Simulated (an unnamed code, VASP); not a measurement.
# The cost of calculations on Si

The system is a crystal of composition Si. A run at the HSE06 level (8 atoms, 4×4×4 k mesh) finished in 44 s in the unnamed code, on one NVIDIA H100 GPU and 2 threads of an AMD EPYC 7R13 (Zen 3).

Cell: 8 atoms, space group Ia-3, edges of 5.764 Å, angles of 109.5°, 18.43 Å³ per atom. Single points with forces and stress, computed with the unnamed code. Settings: no spin polarisation.
- PBE (plane waves to 420 eV with PAW; 6×6×6 mesh): 0.84 s on 4 threads of an Arm Neoverse V2; no gap, pressure 0.1 GPa, largest force 0.030 eV/Å
- r²SCAN (plane waves to 500 eV with PAW; 6×6×6 mesh; also bands on a path and band characters): 11 s on 4 threads of an Arm Neoverse V1; no gap, pressure −0.8 GPa, largest force 0.189 eV/Å
- HSE06 (plane waves to 420 eV with PAW; 4×4×4 mesh; also bands on a path): 44 s on one NVIDIA H100 GPU and 2 threads of an AMD EPYC 7R13 (Zen 3); no gap, pressure −1.7 GPa, largest force 0.162 eV/Å
- PBE0 (plane waves to 420 eV with PAW; 4×4×4 mesh): 28 s on one NVIDIA H100 GPU and 2 threads of an AMD EPYC 7R13 (Zen 3); no gap, pressure −1.9 GPa, largest force 0.187 eV/Å

No ratio to PBE is drawn for r²SCAN, HSE06 or PBE0, since the runs differ in hardware and settings.

The starting cell is the same as above. Relaxations of cell and atoms, computed with VASP 6.6.1. Settings: plane waves to 600 eV with PAW (Si); no spin polarisation. Each run used 1 MPI rank on an Intel Xeon Platinum 8259CL (Cascade Lake).
- PBEsol (8×8×8 mesh): relaxed volume 18.00 Å³/atom, no gap
- r²SCAN (6×6×6 mesh): relaxed volume 18.32 Å³/atom, no gap

Each step of the r²SCAN (VASP) run was launched with `mpirun -np 1 vasp_std > vasp.out`.

Each time is the wall time of a single run on a shared host, where other jobs can slow it. Other jobs may have used the GPU too. The times of the unnamed code are those of a development build of December 2026. The results hold for the settings shown, and need not be converged.
